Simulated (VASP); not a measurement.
# How long does r²SCAN take for MoMn2N3?

The system is a crystal of composition MoMn2N3. A run at the r²SCAN level (6 atoms, 10×10×4 k mesh) finished in 16 min in VASP, with 1 MPI rank on an Intel Xeon.

Cell: 6 atoms, space group P4mm, edges of 2.888, 2.888 and 7.531 Å, angles of 90°, 10.47 Å³ per atom. Single points with forces, stress and populations, run with VASP 6.6.1. Settings: a 10×10×4 k mesh; spin-polarised. Each one ran with 1 MPI rank on an Intel Xeon.

| Method | Basis | Gap (eV) | Pressure (GPa) | Largest force (eV/Å) | Net moment (μB) | Wall time | Notes |
| --- | --- | --- | --- | --- | --- | --- | --- |
| PBE | PAW (Mn_pv, Mo_sv, N), 600 eV | none | −5.9 | 0.957 | 1.80 | 6.7 min |  |
| r²SCAN | PAW (Mn_pv, Mo_sv, N), 660 eV | none | 5.4 | 0.276 | 6.45 | 16 min | also fields on a grid |

No cost ratio is given, since the runs differ in settings. The time of r²SCAN includes a first step with PBE, which took 7.1 min.

Each step of the r²SCAN run was launched with `mpirun -np 1 vasp_std > vasp.out`.

Times are wall-clock times, each measured once on a shared host, where other jobs can slow it. The results hold for the settings shown, and need not be converged.
